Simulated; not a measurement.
How long does B3LYP take for CH2BFN?

CH2BFN has 6 atoms, and is taken here as neutral and with spin multiplicity 2. A run at the B3LYP/def2-TZVP level (136 basis functions) took 4.5 s, on 1 thread of an Arm Neoverse V1.

Neighbour distances include: C–F 1.34 Å, C–N 1.31 Å, B–N 1.27 Å, C–H 1.09 Å. Single points, computed with an electronic-structure code. Settings: def2-TZVP (136 functions); unrestricted. Each run used 1 thread of an Arm Neoverse V1.

Method  Energy (hartree)  Wall time
PBE     −218.54431        3.9 s
B3LYP   −218.79852        4.5 s

No ratio is drawn from the two times, because of searches for a lower state.

The B3LYP run was launched with:
    dft run in.yaml --threads 1 --pin off --max-ram 3480MiB --events-out events.jsonl --progress --plain --runs-dir runs

Each time is the wall time of a single run on a shared host, where other jobs can slow it. The program was a development build of December 2026, and later builds may differ in speed. Unless noted, its times include a search for a lower state from other starts. The results hold for the settings shown, and need not be converged.
